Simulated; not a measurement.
Cd4O3: results and run times by method

Cd4O3 has 7 atoms, and is taken here with a charge of +1 and with spin multiplicity 2. A run at the RPA@PBE/def2-TZVP level (253 basis functions) took 8.0 s, on 4 threads of an AMD EPYC 9R45 (Zen 5), building on an earlier run. Every run below took under a minute.

Neighbour distances: Cd–Cd 2.68 to 3.04 Å, Cd–O 1.98 to 2.59 Å, O–O 1.30 Å. Single points, run with an electronic-structure code. Settings: unrestricted; core potential. Each one ran with 4 threads of an AMD EPYC 9R45 (Zen 5).

Method     Basis                        Energy (hartree)  Correlation energy (hartree)  Wall time  Notes
LDA        def2-TZVP (253 functions)    −893.79228        –                             1.4 s      no search from other starts; started from an earlier run
PBE-D4     def2-TZVP (253 functions)    −896.34362        –                             2.4 s      no search from other starts; started from an earlier run
r²SCAN-D4  def2-TZVP (253 functions)    −896.65342        –                             5.5 s      no search from other starts; started from an earlier run
HF         def2-mTZVPP (204 functions)  −891.81207        –                             38 s
HSE06-D4   def2-TZVP (253 functions)    −896.24861        –                             6.0 s      no search from other starts; started from an earlier run
PBE0-D4    def2-TZVP (253 functions)    −896.26085        –                             6.0 s      no search from other starts; started from an earlier run
ωB97M-V    def2-SVP (166 functions)     −895.75791        –                             22 s       also forces
MP2        def2-TZVP (253 functions)    −894.52348        −2.70393                      7.0 s      3 frozen orbitals; no search from other starts; started from an earlier run
RPA@PBE    def2-TZVP (253 functions)    −895.32607        −3.66907                      8.0 s      3 frozen orbitals; no search from other starts; started from an earlier run

No ratio to PBE-D4/def2-TZVP is drawn for the higher levels, because of different settings or a start from an earlier run.

The RPA@PBE/def2-TZVP run was launched with:
    dft run in.yaml --threads 4 --pin off --events-out ev --progress --plain --max-ram 4787MiB

Times are wall-clock times, each measured once on a host shared with other jobs, which makes it rough. The program was a development build of December 2026, and later builds may differ in speed. Unless noted, its times include a search for a lower state from other starts. Results belong to these settings; their convergence is not shown here.
